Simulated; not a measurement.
What PBE and RPA@PBE cost for Sb3

Sb3 has 3 atoms, and is taken here with a charge of −1 and with spin multiplicity 3, which need not be its ground state. A run at the RPA@PBE/def2-TZVPD level (168 basis functions) took 3.5 s, on 4 threads of an Intel Xeon 6975P-C (Granite Rapids), building on an earlier run. Every run below took under ten seconds.

Neighbour distances: Sb–Sb 2.80 Å. Single points, run with an electronic-structure code. Settings: def2-TZVPD (168 functions); unrestricted; no search from other starts; core potential; started from an earlier run. Each run used 4 threads of an Intel Xeon 6975P-C (Granite Rapids).

Method     Energy (hartree)  Correlation energy (hartree)  Wall time  Notes
LDA        −719.82189        –                             0.80 s
PBE-D4     −720.89918        –                             1.2 s
B97M-V     −720.87335        –                             4.4 s
r²SCAN-D4  −721.18543        –                             2.5 s
HSE06-D4   −720.92271        –                             2.3 s
PBE0-D4    −720.92662        –                             2.3 s
ωB97M-V    −720.77812        –                             6.0 s
MP2        −718.92559        −1.01935                      2.7 s      12 frozen orbitals
RPA@PBE    −719.21150        −1.34834                      3.5 s      12 frozen orbitals

No ratio to PBE-D4 is drawn for the higher levels, because of a start from an earlier run. The highest filled level lies above zero in at least one run, where the extra charge is then held only by the finite basis.

The RPA@PBE run was launched with:
    dft run in.yaml --threads 4 --pin off --events-out ev --progress --plain --max-ram 3916MiB

Each time is the wall time of a single run on a shared host, where other jobs can slow it. The times of the program are those of a development build of December 2026. The results hold for the settings shown, and need not be converged.
